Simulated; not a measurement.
# What PBE and PBE0 cost for Li6N2

Li6N2 has 8 atoms, and is taken here with a charge of −1 and with spin multiplicity 2. A run at the PBE0-D4/def2-TZVPD level (176 basis functions) needed 9.5 s, on 4 threads of an Arm Neoverse V2, building on an earlier run. Every run below took under ten seconds.

Neighbour distances: N–N 1.46 Å, Li–N 1.73 to 1.95 Å, Li–Li 2.44 to 3.19 Å. Single points, run with an electronic-structure code. Settings: def2-TZVPD (176 functions); unrestricted; no search from other starts; started from an earlier run. Hardware for each run: 4 threads of an Arm Neoverse V2.

| Method | Energy (hartree) | Wall time |
| --- | --- | --- |
| PBE-D4 | −154.50388 | 4.8 s |
| PBE0-D4 | −154.51108 | 9.5 s |

No cost ratio is given, because of a start from an earlier run. The highest filled level lies above zero in at least one run, where the extra charge is then held only by the finite basis. ⟨S²⟩ of the unrestricted determinant reaches 1.36, against 0.75 for a pure spin state.

The PBE0-D4 run was launched with `dft run in.yaml --threads 4 --pin off --events-out ev --progress --plain --max-ram 3916MiB`.

Times are wall-clock times, each measured once on a shared host, where other jobs can slow it. The program was a development build of December 2026, and later builds may differ in speed. The results hold for the settings shown, and need not be converged.
